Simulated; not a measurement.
# Timings for C6H16FeN6S2: PBE, RPA@PBE and more

C6H16FeN6S2 has 31 atoms, and is taken here with a charge of +1 and with spin multiplicity 4, which need not be its ground state. A run at the RPA@PBE/def2-SVP level (315 basis functions) took 15 s, on one NVIDIA H100 GPU and 2 threads of an AMD EPYC 7R13 (Zen 3), building on an earlier run.

Neighbour distances include: Fe–N 1.89 to 2.25 Å, C–S 1.58 Å, C–N 1.21 to 1.48 Å, C–C 1.52 Å. Single points, computed with an electronic-structure code. Settings: unrestricted; no search from other starts; started from an earlier run. Each run used one NVIDIA H100 GPU and 2 threads of an AMD EPYC 7R13 (Zen 3).

| Method | Basis | Energy (hartree) | Correlation energy (hartree) | Wall time | Notes |
| --- | --- | --- | --- | --- | --- |
| PBE-D4 | def2-TZVP (587 functions) | −2625.81895 | – | 12 s | density fitting |
| revPBE-D4 | def2-TZVP (587 functions) | −2626.74283 | – | 15 s | density fitting |
| B97M-V | def2-TZVP (587 functions) | −2626.50784 | – | 21 s | density fitting |
| r²SCAN-D4 | def2-TZVP (587 functions) | −2626.67442 | – | 14 s | density fitting |
| BHLYP-D4 | def2-TZVP (587 functions) | −2626.65435 | – | 13 s | density fitting |
| PBE0-D4 | def2-TZVP (587 functions) | −2625.88996 | – | 13 s | density fitting |
| MP2 | def2-SVP (315 functions) | −2622.13111 | −2.36801 | 11 s | 27 frozen orbitals |
| RPA@PBE | def2-SVP (315 functions) | −2623.40802 | −3.95506 | 15 s | 27 frozen orbitals |

No ratio to PBE-D4/def2-TZVP is drawn for the higher levels, because of different settings or a start from an earlier run. ⟨S²⟩ of the unrestricted determinant reaches 4.93, against 3.75 for a pure spin state.

The RPA@PBE/def2-SVP run was launched with `dft run in.yaml --threads 2 --pin off --events-out ev --progress --plain --max-ram 32768MiB --backend cuda --devices 0, --max-vram 18GiB`.

Each time is the wall time of a single run on a host shared with other jobs, which makes it rough. Other jobs may have used the GPU too. The times of the program are those of a development build of December 2026. Results belong to these settings; their convergence is not shown here.
